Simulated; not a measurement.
# What PBE and PBE0 cost for C14H20

C14H20 has 34 atoms, and is taken here as neutral and with spin multiplicity 3, which need not be its ground state. A run at the PBE0-D4/def2-TZVP level (554 basis functions) needed 37 s, on one NVIDIA H100 GPU and 2 threads of an AMD EPYC 7R13 (Zen 3).

Neighbour distances: C–C 1.54 to 1.55 Å, C–H 1.11 Å. Single points, computed with an electronic-structure code. Settings: def2-TZVP (554 functions); unrestricted; no search from other starts; density fitting. Each one ran with one NVIDIA H100 GPU and 2 threads of an AMD EPYC 7R13 (Zen 3).

| Method | Energy (hartree) | Wall time | Notes |
| --- | --- | --- | --- |
| PBE-D4 | −544.83204 | 19 s | started from an earlier run |
| PBE0-D4 | −544.89344 | 37 s |  |

No ratio is drawn from the two times, since the runs differ in settings.

The PBE0-D4 run was launched with `dft run in.yaml --threads 2 --pin off --events-out ev --progress --plain --max-ram 32768MiB --backend cuda --devices 0, --max-vram 18GiB`.

Times are wall-clock times, each measured once on a host shared with other jobs, which makes it rough. Other jobs may have used the GPU too. The program was a development build of December 2026, and later builds may differ in speed. Results belong to these settings; their convergence is not shown here.
